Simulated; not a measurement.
# What BLYP and CCSD(T) cost for C4H9AlF2

C4H9AlF2 (SMILES CC(C)[CH2][Al]([F])[F]) has 16 atoms, and is taken here as neutral and with spin multiplicity 1. A run at the CCSD(T)/def2-SVP level (147 basis functions) took 25 s, on 4 threads of an Intel Xeon Platinum 8488C (Sapphire Rapids). Every run below took under a minute.

Neighbour distances: Al–F 1.65 Å, Al–C 1.94 Å, C–C 1.52 to 1.53 Å, C–H 1.09 to 1.10 Å. Single points, run with an electronic-structure code. Hardware for each run: 4 threads of an Intel Xeon Platinum 8488C (Sapphire Rapids).

| Method | Basis | Energy (hartree) | Correlation energy (hartree) | HOMO–LUMO gap (eV) | Dipole (D) | Wall time | Notes |
| --- | --- | --- | --- | --- | --- | --- | --- |
| BLYP-D4 | def2-TZVPP (354 functions) | −600.20807 | – | 5.80 | – | 3.1 s |  |
| revPBE-D4 | def2-TZVPP (354 functions) | −600.14550 | – | 5.95 | – | 2.9 s |  |
| B97M-V | def2-TZVPP (354 functions) | −600.16504 | – | 6.32 | – | 11 s |  |
| r²SCAN-D4 | def2-TZVPP (354 functions) | −600.08560 | – | 6.57 | 2.48 | 5.5 s | also forces |
| CAM-B3LYP-D4 | def2-TZVPP (354 functions) | −600.17138 | – | 10.24 | – | 6.0 s |  |
| HSE06-D4 | def2-TZVPP (354 functions) | −599.77125 | – | 7.25 | – | 5.5 s |  |
| PBE0-D4 | def2-TZVPP (354 functions) | −599.79628 | – | 8.02 | – | 4.8 s |  |
| B2PLYP | def2-TZVPP (354 functions) | −599.91990 | – | – | – | 11 s | 11 frozen orbitals |
| MP2 | def2-TZVPP (354 functions) | −599.11852 | −1.28192 | – | – | 8.5 s | 11 frozen orbitals |
| RPA@PBE | def2-TZVPP (354 functions) | −599.81397 | −2.05266 | – | – | 8.5 s | 11 frozen orbitals |
| CCSD(T) | def2-SVP (147 functions) | −598.41956 | −1.09658 | – | – | 25 s | 11 frozen orbitals |

At the same numerical settings on the same kind of machine, B2PLYP/def2-TZVPP took about 3.4 times as long as BLYP-D4/def2-TZVPP, MP2/def2-TZVPP about 2.7 times and RPA@PBE/def2-TZVPP about 2.7 times. No ratio to BLYP-D4/def2-TZVPP is drawn for r²SCAN-D4/def2-TZVPP or CCSD(T)/def2-SVP, since the runs differ in settings.

The CCSD(T)/def2-SVP run was launched with `dft run in.yaml --threads 4 --pin off --events-out ev --progress --plain --max-ram 11315MiB`.

Times are wall-clock times, each measured once on a shared host, where other jobs can slow it. The times of the program are those of a development build of December 2026. Unless noted, its times include a search for a lower state from other starts. Results belong to these settings; their convergence is not shown here.
